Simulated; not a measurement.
What r²SCAN and CCSD(T) cost for CH3ClF2Si2

CH3ClF2Si2 (SMILES F[SiH](F)C=[SiH]Cl) has 9 atoms, and is taken here as neutral and with spin multiplicity 1. A run at the CCSD(T)/def2-SVP level (111 basis functions) took 9.6 s, on 2 threads of an Intel Xeon Platinum 8488C (Sapphire Rapids).

Neighbour distances include: Si–Cl 2.05 Å, Si–F 1.61 Å, Si–C 1.71 to 1.82 Å, Si–H 1.47 to 1.48 Å. Single points, computed with an electronic-structure code. Each one ran with 2 threads of an Intel Xeon Platinum 8488C (Sapphire Rapids).

Method   Basis                       Energy (hartree)  Correlation energy (hartree)  HOMO–LUMO gap (eV)  Dipole (D)  Wall time  Notes
PBE0     def2-SVPD (165 functions)   −1277.80111       –                             5.53                2.33        4.5 s      also forces
MP2      def2-TZVPP (261 functions)  −1277.23362       −1.07719                      –                   –           6.3 s      18 frozen orbitals
CCSD(T)  def2-SVP (111 functions)    −1276.35724       −0.87993                      –                   –           9.6 s      18 frozen orbitals

No ratio to PBE0/def2-SVPD is drawn for MP2/def2-TZVPP or CCSD(T)/def2-SVP, since the runs differ in settings.

Another geometry was used too. Neighbour distances include: Si–Cl 2.02 Å, Si–F 1.61 Å, Si–C 1.76 to 1.85 Å, Si–H 1.45 Å. Single point, run with an electronic-structure code. Settings: def2-SVP (111 functions); no search from other starts. r²SCAN-D4 took 1.9 s on 2 threads of an Intel Xeon Platinum 8488C (Sapphire Rapids). Result: energy −1278.21294 hartree, HOMO–LUMO gap 3.79 eV.

The CCSD(T)/def2-SVP run was launched with:
    dft run input.yaml --threads 2 --pin off --max-ram 4350MiB --events-out events.jsonl --progress --plain --runs-dir runs

Each time is the wall time of a single run on a host shared with other jobs, which makes it rough. The program was a development build of December 2026, and later builds may differ in speed. Unless noted, its times include a search for a lower state from other starts. The results hold for the settings shown, and need not be converged.
